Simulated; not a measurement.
# InN2H5 at 2 levels of theory: results, times and hardware

InN2H5 has 8 atoms, and is taken here as neutral and with spin multiplicity 1. A run at the r²SCAN-D4/def2-SVP level (79 basis functions) took 6.1 s, on 1 thread of an Intel Xeon at 2.5 GHz (Skylake/Cascade Lake).

Neighbour distances: In–N 2.11 to 2.56 Å, N–N 1.46 Å, N–H 1.02 Å. No bond of normal length joins InN2H3, H and H, which come within 0.80 Å. Single points, run with an electronic-structure code. Hardware for each run: 1 thread of an Intel Xeon at 2.5 GHz (Skylake/Cascade Lake).

| Method | Basis | Energy (hartree) | HOMO–LUMO gap (eV) | Wall time | Notes |
| --- | --- | --- | --- | --- | --- |
| r²SCAN-D4 | def2-SVP (79 functions) | −302.49866 | 3.59 | 6.1 s | no search from other starts; core potential |
| HF | STO-3G (42 functions) | −5793.14902 | – | 3.6 s |  |

No ratio is drawn from the two times, since the runs differ in settings. A busy host probably lengthened the runs of r²SCAN-D4/def2-SVP and HF/STO-3G.

The r²SCAN-D4/def2-SVP run was launched with `dft run input.yaml --threads 1 --pin off --max-ram 2610MiB --events-out events.jsonl --progress --plain --runs-dir runs`.

Times are wall-clock times, each measured once on a shared host, where other jobs can slow it. The program was a development build of December 2026, and later builds may differ in speed. Unless noted, its times include a search for a lower state from other starts. Results belong to these settings; their convergence is not shown here.
